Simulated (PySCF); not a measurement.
# Timings for C6H18O6Si: KT2 and PBE0

C6H18O6Si (SMILES CO[Si-2](OC)(OC)(OC)(OC)OC) has 31 atoms, and is taken here with a charge of −2 and with spin multiplicity 1. An NMR calculation at the PBE0/pcSseg-1 level (318 basis functions) needed 2.2 min in PySCF, on 1 thread of an Arm Neoverse V2.

Neighbour distances: Si–O 1.80 to 1.81 Å, C–O 1.36 Å, C–H 1.11 to 1.12 Å. NMR calculations, run with PySCF 2.14.0 (with in-house routines). Settings: pcSseg-1 (318 functions); density fitting. Hardware for each run: 1 thread of an Arm Neoverse V2.
- KT2: 2.3 min; mean C shielding 126.4 ppm, mean H shielding 27.39 ppm, HOMO–LUMO gap 4.47 eV
- PBE0 (also field gradients and fields on a grid): 2.2 min; mean C shielding 128.7 ppm, mean H shielding 27.74 ppm, HOMO–LUMO gap 6.67 eV

No cost ratio is given, since the runs differ in settings.

Times are wall-clock times, each measured once on a host shared with other jobs, which makes it rough. The results hold for the settings shown, and need not be converged.
